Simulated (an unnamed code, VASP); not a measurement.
# What PBE and HSE06 cost for InBAs2

The system is a crystal of composition InBAs2. A run at the HSE06 level (8 atoms, 4×4×4 k mesh) finished in 3.5 min in the unnamed code, on 4 threads of an Arm Neoverse V1.

Cell: 8 atoms, space group I-42d, edges of 6.470 Å, angles of 129.1°, 129.1° and 74.8°, 19.85 Å³ per atom. Single points with forces, stress and bands on a path, run with the unnamed code. Settings: no spin polarisation. Hardware for each run: 4 threads of an Arm Neoverse V1.

| Method | Basis | k mesh | Gap (eV) | Pressure (GPa) | Largest force (eV/Å) | Wall time | Notes |
| --- | --- | --- | --- | --- | --- | --- | --- |
| PBE | PAW, 420 eV | 6×6×6 | 0.77 | 1.9 | 0.172 | 18 s | also fields on a grid |
| r²SCAN | PAW, 500 eV | 6×6×6 | 1.01 | 0.0 | 0.003 | 16 s |  |
| HSE06 | PAW, 420 eV | 4×4×4 | 1.36 | −0.7 | 0.040 | 3.5 min |  |
| PBE0 | PAW, 420 eV | 4×4×4 | 2.00 | −0.9 | 0.017 | 3.6 min |  |

No ratio to PBE is drawn for r²SCAN, HSE06 or PBE0, since the runs differ in settings.

Starting cell: 8 atoms, space group I-42d, edges of 6.513 Å, angles of 129°, 129° and 74.9°, 20.29 Å³ per atom. Relaxation of cell and atoms, run with VASP 6.6.1. Settings: plane waves to 600 eV with PAW (As, B, In_d); a 6×6×6 k mesh; no spin polarisation; r²SCAN. Result: relaxed volume 19.86 Å³/atom, gap 1.00 eV.

The HSE06 run was launched with `dft run input.yaml --threads 4 --pin off --max-ram 6451MiB --backend cpu --events-out ev --progress --plain --runs-dir out`.

Each time is the wall time of a single run on a host shared with other jobs, which makes it rough. The unnamed code was a development build of December 2026, and later builds may differ in speed. Gaps are read on the k mesh, which can miss the band edges. The results hold for the settings shown, and need not be converged.
